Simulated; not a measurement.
# Si12C11P at 2 levels of theory: results, times and hardware

The system is a supercell of composition Si12C11P with a charge of +1 per cell. A run at the HSE06 level (24 atoms, 1×1×1 shifted k mesh) finished in 9.0 s, on one NVIDIA H100 GPU and 4 threads of an AMD EPYC 7R13 (Zen 3). Every run below took under ten seconds.

Cell: 24 atoms, edges of 6.162, 6.162 and 9.242 Å, angles of 60°, 10.34 Å³ per atom. Single points with forces, populations and analysis of states, computed with an electronic-structure code. Settings: a 1×1×1 shifted k mesh; no spin polarisation; symmetry off.
- r²SCAN (plane waves to 500 eV with PAW): 5.7 s on 4 threads of an AMD EPYC 7R13 (Zen 3); gap 2.32 eV, largest force 0.215 eV/Å
- HSE06 (plane waves to 420 eV with PAW): 9.0 s on one NVIDIA H100 GPU and 4 threads of an AMD EPYC 7R13 (Zen 3); largest force 0.103 eV/Å

No cost ratio is given, since the runs differ in hardware and settings. At one k point in this cell, the results of HSE06 may be off.

The HSE06 run was launched with `dft run in.yaml --threads 4 --pin off --max-ram 61750MiB --runs-dir r --events-out ev --progress --plain --backend cuda --devices 0, --max-vram 37GiB`.

Each time is the wall time of a single run on a shared host, where other jobs can slow it. Other jobs may have used the GPU too. The times of the program are those of a development build of December 2026. Gaps lie between the cell's highest filled and lowest empty level on the k mesh. The 1×1×1 mesh is coarse, and a denser one would cost more. Results belong to these settings; their convergence is not shown here.
